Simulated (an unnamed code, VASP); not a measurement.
# The cost of calculations on In6Ga2Sb2As6

The system is an interface cell of composition In6Ga2Sb2As6. A run at the HSE06 level (16 atoms, 4×3×1 k mesh) finished in 12 s in the unnamed code, on one NVIDIA GB200 GPU and 8 threads of an Arm Neoverse V2.

Cell: 16 atoms, edges of 4.304, 6.087 and 17.238 Å, angles of 90°. Single point with forces, populations and analysis of states, run with the unnamed code. Settings: plane waves to 420 eV with PAW; a 4×3×1 k mesh; no spin polarisation. HSE06 took 12 s on one NVIDIA GB200 GPU and 8 threads of an Arm Neoverse V2. Result: gap 0.35 eV, largest force 0.061 eV/Å.

The cell is the same as above. Single point with forces and stress, run with VASP 6.6.1. Settings: plane waves to 400 eV with PAW (As, Ga_d, In_d, Sb); a 6×4×2 k mesh; no spin polarisation; PBEsol. Result: no gap.

The HSE06 run was launched with `dft run in.yaml --threads 8 --pin off --max-ram 118750MiB --runs-dir r --events-out ev --progress --plain --backend cuda --devices 0, --max-vram 170GiB`.

Each time is the wall time of a single run on a shared host, where other jobs can slow it. Other jobs may have used the GPU too. The unnamed code was a development build of December 2026, and later builds may differ in speed. Gaps lie between the cell's highest filled and lowest empty level on the k mesh. Results belong to these settings; their convergence is not shown here.
